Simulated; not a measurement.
# What r²SCAN and CCSD(T) cost for SiN3H6

SiN3H6 (SMILES N=[Si](N)[NH3+]) has 10 atoms, and is taken here with a charge of +1 and with spin multiplicity 1. A run at the CCSD(T)/def2-SVP level (90 basis functions) took 13 s, on 1 thread of an Intel Xeon at 2.5 GHz (Skylake/Cascade Lake).

Neighbour distances: Si–N 1.57 to 1.89 Å, N–H 1.01 to 1.03 Å. Single points, computed with an electronic-structure code. Hardware for each run: 1 thread of an Intel Xeon at 2.5 GHz (Skylake/Cascade Lake).

| Method | Basis | Energy (hartree) | Correlation energy (hartree) | HOMO–LUMO gap (eV) | Wall time | Notes |
| --- | --- | --- | --- | --- | --- | --- |
| PBE0 | def2-TZVPD (208 functions) | −456.91104 | – | 6.25 | 20 s | also forces |
| MP2 | def2-TZVPP (219 functions) | −456.41081 | −0.75103 | – | 14 s | 8 frozen orbitals |
| CCSD(T) | def2-SVP (90 functions) | −456.00512 | −0.65991 | – | 13 s | 8 frozen orbitals |

No ratio to PBE0/def2-TZVPD is drawn for MP2/def2-TZVPP or CCSD(T)/def2-SVP, since the runs differ in settings.

Another geometry was used too. Neighbour distances: Si–N 1.60 to 1.92 Å, N–H 1.01 to 1.02 Å. Single point, computed with an electronic-structure code. Settings: def2-SVP (90 functions); no search from other starts. r²SCAN-D4 took 3.9 s on 1 thread of an Intel Xeon at 2.5 GHz (Skylake/Cascade Lake). Result: energy −456.79797 hartree.

The CCSD(T)/def2-SVP run was launched with `dft run input.yaml --threads 1 --pin off --max-ram 2610MiB --events-out events.jsonl --progress --plain --runs-dir runs`.

Times are wall-clock times, each measured once on a shared host, where other jobs can slow it. The times of the program are those of a development build of December 2026. Unless noted, its times include a search for a lower state from other starts. The results hold for the settings shown, and need not be converged.
